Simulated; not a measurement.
# Timings for Li64BeS32: PBEsol and r²SCAN

The system is a supercell of composition Li64BeS32 with a charge of +2 per cell. A run at the r²SCAN level (97 atoms, 1×1×1 shifted k mesh) took 7.3 s, on one NVIDIA H100 GPU and 4 threads of an AMD EPYC 7R13 (Zen 3).

Cell: 97 atoms, edges of 11.314 Å, angles of 90°, 14.93 Å³ per atom. Single point with forces, populations, fields on a grid and analysis of states, run with an electronic-structure code. Settings: plane waves to 500 eV with PAW; a 1×1×1 shifted k mesh; no spin polarisation; symmetry off. r²SCAN took 7.3 s on one NVIDIA H100 GPU and 4 threads of an AMD EPYC 7R13 (Zen 3). Result: gap 4.41 eV, largest force 0.060 eV/Å.

Starting cell: 97 atoms, edges of 11.314 Å, angles of 90°, 14.93 Å³ per atom. Its atoms' positions may differ from those above. Relaxation of the atoms, computed with an electronic-structure code. Further output: populations. Settings: plane waves to 420 eV with PAW; a 1×1×1 shifted k mesh; no spin polarisation; symmetry off. PBEsol took 15 s on one NVIDIA H100 GPU and 4 threads of an AMD EPYC 7R13 (Zen 3). Result: gap 2.88 eV.

The r²SCAN run was launched with `dft run in.yaml --threads 4 --pin off --max-ram 42750MiB --runs-dir r --events-out ev --progress --plain --backend cuda --devices 0, --max-vram 37GiB`.

Each time is the wall time of a single run on a shared host, where other jobs can slow it. Other jobs may have used the GPU too. The program was a development build of December 2026, and later builds may differ in speed. Gaps lie between the cell's highest filled and lowest empty level on the k mesh. Results belong to these settings; their convergence is not shown here.
